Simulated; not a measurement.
Timings for SrCaTi2O6: PBEsol and HSE06

The system is a periodic cell of composition SrCaTi2O6. A run at the HSE06 level (40 atoms, 1×1×1 k mesh) needed 26 s, on one NVIDIA H100 GPU and 2 threads of an AMD EPYC 7R13 (Zen 3). Every run below took under a minute.

Cell: 40 atoms, edges of 7.720 Å, angles of 90°, 11.50 Å³ per atom. Single point with forces, populations and analysis of states, run with an electronic-structure code. Settings: plane waves to 420 eV with PAW; a 1×1×1 k mesh; no spin polarisation. HSE06 took 26 s on one NVIDIA H100 GPU and 2 threads of an AMD EPYC 7R13 (Zen 3). Result: gap 3.63 eV, largest force 2.196 eV/Å.

The forces show that the atoms are well away from equilibrium.

Starting cell: 40 atoms, edges of 7.733 Å, angles of 90°, 11.56 Å³ per atom. Relaxation of the atoms and part of the cell, computed with an electronic-structure code. Further output: populations. Settings: plane waves to 420 eV with PAW; a 1×1×1 shifted k mesh; no spin polarisation; symmetry off. PBEsol took 38 s on one NVIDIA H100 GPU and 2 threads of an AMD EPYC 7R13 (Zen 3). Result: relaxed volume 11.50 Å³/atom, gap 2.95 eV.

The HSE06 run was launched with:
    dft run in.yaml --threads 2 --pin off --max-ram 30400MiB --runs-dir r --events-out ev --progress --plain --backend cuda --devices 0, --max-vram 18GiB

Each time is the wall time of a single run on a shared host, where other jobs can slow it. Other jobs may have used the GPU too. The program was a development build of December 2026, and later builds may differ in speed. Gaps are read on the k mesh, which can miss the band edges. The 1×1×1 mesh is coarse, and a denser one would cost more. The results hold for the settings shown, and need not be converged.
